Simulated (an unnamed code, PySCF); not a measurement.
# C3HF2NO at 4 levels of theory: results, times and hardware

C3HF2NO (SMILES Fc1ncoc1F) has 8 atoms, and is taken here as neutral and with spin multiplicity 1. A run at the CCSD(T)/def2-SVP level (103 basis functions) finished in 29 s in the unnamed code, on 2 threads of an Intel Xeon at 2.5 GHz (Skylake/Cascade Lake).

Neighbour distances include: C–F 1.31 to 1.32 Å, C–O 1.35 to 1.36 Å, C–N 1.30 to 1.36 Å, C–C 1.36 Å. Single points, computed with the unnamed code. Hardware for each run: 2 threads of an Intel Xeon at 2.5 GHz (Skylake/Cascade Lake).

| Method | Basis | Energy (hartree) | Correlation energy (hartree) | Wall time | Notes |
| --- | --- | --- | --- | --- | --- |
| MP2 | def2-TZVPP (231 functions) | −443.87573 | −1.37562 | 16 s | 7 frozen orbitals |
| CCSD(T) | def2-SVP (103 functions) | −443.10009 | −1.13632 | 29 s | 7 frozen orbitals |

No cost ratio is given, since the runs differ in settings.

Another geometry was used too. Neighbour distances include: C–F 1.30 to 1.31 Å, C–O 1.31 to 1.38 Å, C–N 1.27 to 1.35 Å, C–C 1.39 Å. The geometry need not be a minimum. NMR calculation with fields on a grid, run with PySCF 2.14.0 (with in-house routines). Settings: pcSseg-1 (124 functions); density fitting; PBE0. Result: mean C shielding 39.9 ppm, mean H shielding 24.21 ppm, HOMO–LUMO gap 6.52 eV.

Another geometry was used too. Neighbour distances include: C–F 1.32 Å, C–O 1.34 Å, C–N 1.29 to 1.36 Å, C–C 1.37 Å. Single point, run with the unnamed code. Settings: def2-SVP (103 functions); no search from other starts. r²SCAN-D4 took 6.7 s on 2 threads of an Intel Xeon at 2.5 GHz (Skylake/Cascade Lake). Result: energy −443.98342 hartree, HOMO–LUMO gap 4.98 eV.

The CCSD(T)/def2-SVP run was launched with `dft run input.yaml --threads 2 --pin off --max-ram 5220MiB --events-out events.jsonl --progress --plain --runs-dir runs`.

Times are wall-clock times, each measured once on a host shared with other jobs, which makes it rough. The times of the unnamed code are those of a development build of December 2026. Unless noted, its times include a search for a lower state from other starts. The results hold for the settings shown, and need not be converged.
